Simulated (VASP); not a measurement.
# Timings for SrTa: PBE and HSE06

The system is a crystal of composition SrTa. A run at the HSE06 level (4 atoms, 3×3×3 k mesh) needed 21 min in VASP, with 1 MPI rank on an AMD EPYC (Zen 5).

Cell: 4 atoms, space group Cmcm, edges of 4.561, 6.007 and 4.224 Å, angles of 90°, 90° and 67.7°, 26.77 Å³ per atom. Single points with forces and stress, run with VASP 6.6.1. Settings: no spin polarisation. Hardware for each run: 1 MPI rank on an AMD EPYC (Zen 5).
- PBE (plane waves to 500 eV with PAW (Sr_sv, Ta_pv); 8×8×8 mesh): 2.9 min; no gap, pressure 7.3 GPa, largest force 1.779 eV/Å
- HSE06 (plane waves to 400 eV with PAW (Sr_sv, Ta_pv); 3×3×3 mesh): 21 min; no gap, pressure 6.9 GPa, largest force 2.296 eV/Å

No cost ratio is given, since the runs differ in settings. The forces show that the atoms are well away from equilibrium. The time of HSE06 includes a first step with PBE, which took 12 s.

Each step of the HSE06 run was launched with `mpirun -np 1 vasp_std > vasp.out`.

Times are wall-clock times, each measured once on a host shared with other jobs, which makes it rough. The 3×3×3 mesh is coarse, and a denser one would cost more. Results belong to these settings; their convergence is not shown here.
